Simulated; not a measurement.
# The cost of calculations on AmOBr

The system is a crystal of composition AmOBr. A run at the r²SCAN level (6 atoms, 4×4×2 k mesh) finished in 16 s, on 8 threads of an Arm Neoverse V2. Every run below took under a minute.

Cell: 6 atoms, space group P4/nmm, edges of 3.966, 3.966 and 7.705 Å, angles of 90°, 20.20 Å³ per atom. Single points with forces, stress, DOS, populations and fields on a grid, run with an electronic-structure code. Settings: a 4×4×2 k mesh; no spin polarisation. Hardware for each run: 8 threads of an Arm Neoverse V2.

| Method | Basis | Gap (eV) | Pressure (GPa) | Largest force (eV/Å) | Wall time |
| --- | --- | --- | --- | --- | --- |
| PBE | PAW, 420 eV | none | −5.4 | 1.293 | 1.3 s |
| r²SCAN | PAW, 500 eV | 0.34 | −1.5 | 0.425 | 16 s |

No cost ratio is given, since the runs differ in settings.

The r²SCAN run was launched with `dft run input.yaml --threads 8 --pin off --max-ram 12288MiB --backend cpu --events-out ev --progress --plain --runs-dir out`.

Times are wall-clock times, each measured once on a host shared with other jobs, which makes it rough. The program was a development build of December 2026, and later builds may differ in speed. Gaps are read on the k mesh, which can miss the band edges. The results hold for the settings shown, and need not be converged.
